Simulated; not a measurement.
# Timings for Ga4As3N: PBE, r²SCAN and more

The system is a periodic cell of composition Ga4As3N. A relaxation of cell and atoms at the r²SCAN level (16 atoms, 4×4×4 k mesh) finished in 5.9 min, on 8 threads of an Arm Neoverse V1.

Starting cell: 16 atoms, space group P1, edges of 6.570, 6.570 and 7.587 Å, angles of 90°, 106.8° and 99.6°, 19.30 Å³ per atom. Relaxations of cell and atoms, run with an electronic-structure code. Settings: a 4×4×4 k mesh; no spin polarisation.
- LDA (plane waves to 420 eV with PAW (an earlier set)): 1.7 min on 8 threads of an Intel Xeon Platinum 8488C (Sapphire Rapids); relaxed volume 18.60 Å³/atom, no gap
- PBE (plane waves to 420 eV with PAW (an earlier set)): 1.8 min on 8 threads of an Intel Xeon Platinum 8488C (Sapphire Rapids); relaxed volume 20.05 Å³/atom, gap 0.09 eV
- r²SCAN (plane waves to 500 eV with PAW (an earlier set)): 5.9 min on 8 threads of an Arm Neoverse V1; relaxed volume 19.24 Å³/atom, gap 0.26 eV

No ratio to PBE is drawn for r²SCAN, since the runs differ in hardware and settings.

The r²SCAN run was launched with `dft run input.yaml --threads 8 --pin off --max-ram 22528MiB --backend cpu --events-out ev --progress --plain --runs-dir out`.

Each time is the wall time of a single run on a shared host, where other jobs can slow it. The times of the program are those of a development build of December 2026. Gaps are read on the k mesh, which can miss the band edges. The results hold for the settings shown, and need not be converged.
